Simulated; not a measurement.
# ZnBSiNH5 at 2 levels of theory: results, times and hardware

ZnBSiNH5 has 9 atoms, and is taken here with a charge of +1 and with spin multiplicity 1. A run at the r²SCAN-D4/def2-SVP level (102 basis functions) finished in 2.9 s, on 2 threads of an Arm Neoverse V2. Every run below took under ten seconds.

Neighbour distances include: B–Si 1.92 Å, B–N 1.24 Å, Zn–H 1.49 to 1.52 Å, Si–H 1.47 Å. No bond of normal length joins BSiNH3 and ZnH2, which come within 2.65 Å. Single points, computed with an electronic-structure code. Hardware for each run: 2 threads of an Arm Neoverse V2.
- r²SCAN-D4 (def2-SVP, 102 functions; no search from other starts): 2.9 s; energy −2150.61745 hartree, HOMO–LUMO gap 0.29 eV
- HF (STO-3G, 42 functions): 4.8 s; energy −2123.51353 hartree

No ratio is drawn from the two times, since the runs differ in settings.

The r²SCAN-D4/def2-SVP run was launched with `dft run input.yaml --threads 2 --pin off --max-ram 4350MiB --events-out events.jsonl --progress --plain --runs-dir runs`.

Each time is the wall time of a single run on a host shared with other jobs, which makes it rough. The times of the program are those of a development build of December 2026. Unless noted, its times include a search for a lower state from other starts. Results belong to these settings; their convergence is not shown here.
